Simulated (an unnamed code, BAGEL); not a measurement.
The cost of calculations on CH4BFOS

CH4BFOS has 9 atoms, and is taken here with a charge of +1 and with spin multiplicity 2. A run at the ωB97X/6-31++G** level (118 basis functions) took 47 s in the unnamed code, on 2 threads of an Arm Neoverse V1. Every run below took under a minute.

Neighbour distances include: C–S 1.81 Å, B–S 1.80 Å, B–F 1.34 Å, B–O 1.35 Å. Single point with forces, computed with the unnamed code. Settings: 6-31++G** (118 functions); restricted open-shell. ωB97X took 47 s on 2 threads of an Arm Neoverse V1. Result: energy −638.34804 hartree.

Neighbour distances include: C–S 1.81 Å, B–S 1.80 Å, B–F 1.34 Å, B–O 1.35 Å. Single point, run with BAGEL 1.2.2. Settings: 6-31G* (82 functions); restricted open-shell; density fitting with qzvpp-jkfit. HF took 4.2 s on 1 thread of an Intel Xeon Platinum 8259CL (Cascade Lake). Result: energy −636.51350 hartree.

The ωB97X/6-31++G** run was launched with:
    dft run in.yaml --threads 2 --pin off --events-out ev --progress --plain --max-ram 4352MiB

Times are wall-clock times, each measured once on a host shared with other jobs, which makes it rough. The unnamed code was a development build of December 2026, and later builds may differ in speed. Unless noted, its times include a search for a lower state from other starts. Results belong to these settings; their convergence is not shown here.
